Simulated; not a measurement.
How long does CCSDT(Q) take for CrSi?

CrSi has 2 atoms, and is taken here as neutral and with spin multiplicity 3, which need not be its ground state. A run at the CCSDT(Q)/def2-TZVPP level (106 basis functions) finished in 54 s, on one NVIDIA H100 GPU and 2 threads of an AMD EPYC 7R13 (Zen 3). Every run below took under five minutes.

Neighbour distances: Cr–Si 2.32 Å. Single points, computed with an electronic-structure code. Settings: unrestricted.

Method    Basis                       Energy (hartree)  Correlation energy (hartree)  Wall time  Hardware                                            Notes
BLYP      def2-TZVPP (106 functions)  −1333.89407       –                             13 s       1 × NVIDIA H100 + 2 threads, AMD EPYC 7R13 (Zen 3)
PBE       def2-TZVPP (106 functions)  −1333.47208       –                             20 s       1 × NVIDIA H100 + 2 threads, AMD EPYC 7R13 (Zen 3)
r²SCAN    def2-TZVPP (106 functions)  −1333.79419       –                             18 s       1 × NVIDIA H100 + 2 threads, AMD EPYC 7R13 (Zen 3)
HF        def2-TZVPP (106 functions)  −1332.18772       –                             62 s       1 thread, AMD EPYC 7R13 (Zen 3)
B3LYP     def2-TZVPP (106 functions)  −1333.88306       –                             8.5 s      1 × NVIDIA H100 + 2 threads, AMD EPYC 7R13 (Zen 3)
PBE0      def2-TZVPP (106 functions)  −1333.51474       –                             8.5 s      1 × NVIDIA H100 + 2 threads, AMD EPYC 7R13 (Zen 3)
ωB97M-V   def2-TZVPP (106 functions)  −1333.75340       –                             27 s       1 × NVIDIA H100 + 2 threads, AMD EPYC 7R13 (Zen 3)
B2PLYP    def2-TZVPP (106 functions)  −1333.44722       –                             17 s       1 × NVIDIA H100 + 2 threads, AMD EPYC 7R13 (Zen 3)  14 frozen orbitals
RPA@PBE   def2-TZVPP (106 functions)  −1332.52517       −0.44604                      13 s       1 × NVIDIA H100 + 2 threads, AMD EPYC 7R13 (Zen 3)  14 frozen orbitals
CCSD(T)   def2-TZVPP (106 functions)  −1332.40282       −0.21508                      71 s       1 × NVIDIA H100 + 2 threads, AMD EPYC 7R13 (Zen 3)  14 frozen orbitals
CCSD(T)   def2-QZVPP (163 functions)  −1332.44600       −0.22871                      48 s       1 × NVIDIA H100 + 2 threads, AMD EPYC 7R13 (Zen 3)  14 frozen orbitals
CCSDT(Q)  def2-TZVPP (106 functions)  −1332.40817       −0.22043                      54 s       1 × NVIDIA H100 + 2 threads, AMD EPYC 7R13 (Zen 3)  14 frozen orbitals

No ratio to PBE/def2-TZVPP is drawn for the higher levels, because of different settings or searches for a lower state. ⟨S²⟩ of the unrestricted determinant reaches 4.88, against 2.00 for a pure spin state. CCSDT(Q)/def2-TZVPP lies 5.35 millihartree below CCSD(T)/def2-TZVPP. The T1 diagnostic reaches 0.063, so coupled cluster is less dependable here than usual.

The CCSDT(Q)/def2-TZVPP run was launched with:
    dft run in.yaml --threads 2 --pin off --events-out ev --progress --plain --max-ram 24576MiB --backend cuda --devices 0, --max-vram 18GiB

Each time is the wall time of a single run on a host shared with other jobs, which makes it rough. Other jobs may have used the GPU too. The program was a development build of December 2026, and later builds may differ in speed. Unless noted, its times include a search for a lower state from other starts. Results belong to these settings; their convergence is not shown here.
